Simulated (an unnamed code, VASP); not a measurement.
# RuB: PBEsol and r²SCAN

The system is a crystal of composition RuB. A relaxation of cell and atoms at the r²SCAN level (2 atoms, 16×16×16 k mesh) needed 32 s in the unnamed code, on 1 thread of an Arm Neoverse V1.

Starting cell: 2 atoms, space group F-43m, edges of 3.289 Å, angles of 60°, 12.57 Å³ per atom. Relaxation of cell and atoms, computed with the unnamed code. Settings: plane waves to 500 eV with PAW; a 16×16×16 k mesh; no spin polarisation. r²SCAN took 32 s on 1 thread of an Arm Neoverse V1. Result: relaxed volume 12.58 Å³/atom, no gap.

Starting cell: 2 atoms, space group F-43m, edges of 3.337 Å, angles of 60°, 13.13 Å³ per atom. Relaxation of cell and atoms, run with VASP 6.6.1. Settings: plane waves to 600 eV with PAW (B, Ru_pv); an 8×8×8 k mesh; no spin polarisation; PBEsol. Result: relaxed volume 12.43 Å³/atom, no gap.

The r²SCAN run was launched with `dft run input.yaml --threads 1 --pin off --max-ram 2560MiB --backend cpu --events-out ev --progress --plain --runs-dir out`.

Times are wall-clock times, each measured once on a shared host, where other jobs can slow it. The times of the unnamed code are those of a development build of December 2026. The results hold for the settings shown, and need not be converged.
